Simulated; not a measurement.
Timings for Zn16HSe15: PBE, HSE06 and more

The system is a supercell of composition Zn16HSe15 with a charge of −1 per cell. A run at the HSE06 level (32 atoms, 1×1×1 shifted k mesh) took 2.4 min, on 8 threads of an Arm Neoverse V1, building on an earlier run. Every run below took under five minutes.

Cell: 32 atoms, edges of 9.812 Å, angles of 109.5°, 22.72 Å³ per atom. Single points with forces, computed with an electronic-structure code. Settings: a 1×1×1 shifted k mesh; no spin polarisation. Each run used 8 threads of an Arm Neoverse V1.

Method  Basis                         Gap (eV)  Largest force (eV/Å)  Wall time  Notes
PBE     PAW (an earlier set), 420 eV  1.87      0.019                 5.5 s      started from an earlier run; also populations and analysis of states
r²SCAN  PAW (an earlier set), 500 eV  2.22      0.119                 21 s
HSE06   PAW (an earlier set), 420 eV  –         0.113                 2.4 min    started from an earlier run; also populations and analysis of states

No ratio to PBE is drawn for r²SCAN or HSE06, because of different settings or a start from an earlier run. At one k point in this cell, the results of HSE06 may be off.

The HSE06 run was launched with:
    dft run input.yaml --threads 8 --pin off --max-ram 19783MiB --backend cpu --events-out ev --progress --plain --runs-dir out

Times are wall-clock times, each measured once on a host shared with other jobs, which makes it rough. The program was a development build of December 2026, and later builds may differ in speed. Gaps lie between the cell's highest filled and lowest empty level on the k mesh. The 1×1×1 mesh is coarse, and a denser one would cost more. Results belong to these settings; their convergence is not shown here.
